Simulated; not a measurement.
How long does r²SCAN take for C2H2Ga2?

C2H2Ga2 has 6 atoms, and is taken here as neutral and with spin multiplicity 1. A run at the r²SCAN-D4/def2-SVP level (102 basis functions) took 1.7 s, on 2 threads of an Arm Neoverse V1. Every run below took under ten seconds.

Neighbour distances: Ga–Ga 3.02 Å, Ga–C 2.09 Å, C–C 1.22 Å, C–H 1.06 Å. No bond of normal length joins C2HGa2 and H, which come within 2.00 Å. Single points, computed with an electronic-structure code. Each run used 2 threads of an Arm Neoverse V1.

Method     Basis                     Energy (hartree)  Wall time  Notes
r²SCAN-D4  def2-SVP (102 functions)  −3926.38415       1.7 s      no search from other starts
HF         STO-3G (48 functions)     −3877.44863       3.9 s

No ratio is drawn from the two times, since the runs differ in settings.

The r²SCAN-D4/def2-SVP run was launched with:
    dft run input.yaml --threads 2 --pin off --max-ram 4350MiB --events-out events.jsonl --progress --plain --runs-dir runs

Times are wall-clock times, each measured once on a shared host, where other jobs can slow it. The program was a development build of December 2026, and later builds may differ in speed. Unless noted, its times include a search for a lower state from other starts. Results belong to these settings; their convergence is not shown here.
